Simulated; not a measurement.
How long does CCSD(T) take for C3H6F2OSi?

C3H6F2OSi (SMILES CC(=O)C[SiH](F)F) has 13 atoms, and is taken here as neutral and with spin multiplicity 1. A run at the CCSD(T)/def2-SVP level (132 basis functions) finished in 22 s, on 4 threads of an Arm Neoverse V1. Every run below took under a minute.

Neighbour distances include: Si–F 1.62 Å, Si–C 1.87 Å, C–O 1.21 Å, C–C 1.51 to 1.52 Å. Single points, run with an electronic-structure code. Each one ran with 4 threads of an Arm Neoverse V1.

Method   Basis                       Energy (hartree)  Correlation energy (hartree)  Wall time  Notes
MP2      def2-TZVPP (312 functions)  −681.44859        −1.34455                      6.9 s      11 frozen orbitals
CCSD(T)  def2-SVP (132 functions)    −680.63985        −1.12851                      22 s       11 frozen orbitals

No ratio is drawn from the two times, since the runs differ in settings.

Another geometry was used too. Neighbour distances include: Si–F 1.60 Å, Si–C 1.90 Å, C–O 1.21 Å, C–C 1.50 to 1.51 Å. Single point, computed with an electronic-structure code. Settings: def2-SVP (132 functions); no search from other starts. r²SCAN-D4 took 1.6 s on 4 threads of an Arm Neoverse V1. Result: energy −681.85356 hartree.

The CCSD(T)/def2-SVP run was launched with:
    dft run input.yaml --threads 4 --pin off --max-ram 7830MiB --events-out events.jsonl --progress --plain --runs-dir runs

Times are wall-clock times, each measured once on a shared host, where other jobs can slow it. The times of the program are those of a development build of December 2026. Unless noted, its times include a search for a lower state from other starts. Results belong to these settings; their convergence is not shown here.
